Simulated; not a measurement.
# The cost of calculations on CH2CuF2

CH2CuF2 has 6 atoms, and is taken here with a charge of +1 and with spin multiplicity 1. A run at the CCSD(T)/def2-TZVPPD level (218 basis functions) needed 78 s, on 4 threads of an Arm Neoverse V2. Every run below took under five minutes.

Neighbour distances: Cu–F 2.03 to 2.04 Å, Cu–C 2.58 Å, C–F 1.38 Å, C–H 1.09 Å. Single points, run with an electronic-structure code. Settings: def2-TZVPPD (218 functions). Hardware for each run: 4 threads of an Arm Neoverse V2.

| Method | Energy (hartree) | Correlation energy (hartree) | HOMO–LUMO gap (eV) | Wall time | Notes |
| --- | --- | --- | --- | --- | --- |
| PBE-D4 | −1878.84525 | – | – | 1.9 s |  |
| r²SCAN-D4 | −1879.21074 | – | – | 3.3 s |  |
| B3LYP-D4 | −1879.38848 | – | – | 2.3 s |  |
| PBE0-D4 | −1878.85627 | – | 5.86 | 2.3 s |  |
| ωB97M-V | −1879.18415 | – | – | 7.5 s |  |
| CCSD(T) | −1877.84415 | −1.12702 | – | 78 s | 12 frozen orbitals |

At the same numerical settings on the same kind of machine, r²SCAN-D4 took about 1.8 times as long as PBE-D4, ωB97M-V about 4.0 times and CCSD(T) about 42 times.

The CCSD(T) run was launched with `dft run in.yaml --threads 4 --pin off --events-out ev --progress --plain --max-ram 9574MiB`.

Times are wall-clock times, each measured once on a shared host, where other jobs can slow it. The program was a development build of December 2026, and later builds may differ in speed. Unless noted, its times include a search for a lower state from other starts. Results belong to these settings; their convergence is not shown here.
